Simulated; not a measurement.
NaGdO2: results and run times by method

The system is a crystal of composition NaGdO2. A relaxation of cell and atoms at the r²SCAN level (8 atoms, 6×6×6 k mesh) took 37 s, on 8 threads of an Arm Neoverse V2. Every run below took under a minute.

Starting cell: 8 atoms, space group I4_1/amd, edges of 6.227 Å, angles of 135.9°, 135.9° and 64.1°, 14.42 Å³ per atom. Relaxations of cell and atoms, run with an electronic-structure code. Further output: populations. Settings: a 6×6×6 k mesh; spin-polarised.

Method    Basis        Relaxed volume (Å³/atom)  Gap (eV)  Net moment (μB)  Wall time  Hardware                                                Notes
PBE+U     PAW, 420 eV  14.63                     3.51      14.00            33 s       8 threads, Intel Xeon Platinum 8488C (Sapphire Rapids)  U = 6 eV on Gd
PBEsol+U  PAW, 420 eV  14.08                     3.55      14.00            30 s       8 threads, Arm Neoverse V1                              U = 6 eV on Gd
r²SCAN    PAW, 500 eV  14.16                     4.05      14.00            37 s       8 threads, Arm Neoverse V2

No ratio to PBE+U is drawn for r²SCAN, since the runs differ in hardware and settings.

The r²SCAN run was launched with:
    dft run input.yaml --threads 8 --pin off --max-ram 14336MiB --backend cpu --events-out ev --progress --plain --runs-dir out

Times are wall-clock times, each measured once on a host shared with other jobs, which makes it rough. The program was a development build of December 2026, and later builds may differ in speed. Gaps are read on the k mesh, which can miss the band edges. Some runs may not have reached the lowest state. The results hold for the settings shown, and need not be converged.
